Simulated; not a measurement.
# CH5AlCaO: results and run times by method

CH5AlCaO (SMILES C[O][Al+][CaH2-]) has 9 atoms, and is taken here as neutral and with spin multiplicity 1. A run at the r²SCAN-D4/def2-SVP level (95 basis functions) needed 1.5 s, on 2 threads of an Arm Neoverse V2. Every run below took under ten seconds.

Neighbour distances include: Ca–Al 2.89 Å, Al–O 1.65 Å, C–O 1.40 Å, Ca–H 1.76 Å. Single points, run with an electronic-structure code. Each run used 2 threads of an Arm Neoverse V2.
- r²SCAN-D4 (def2-SVP, 95 functions; no search from other starts): 1.5 s; energy −1035.89725 hartree
- HF (STO-3G, 37 functions): 0.12 s; energy −1023.00439 hartree

No ratio is drawn from the two times, since the runs differ in settings.

The r²SCAN-D4/def2-SVP run was launched with `dft run input.yaml --threads 2 --pin off --max-ram 4350MiB --events-out events.jsonl --progress --plain --runs-dir runs`.

Times are wall-clock times, each measured once on a shared host, where other jobs can slow it. The times of the program are those of a development build of December 2026. Unless noted, its times include a search for a lower state from other starts. The results hold for the settings shown, and need not be converged.
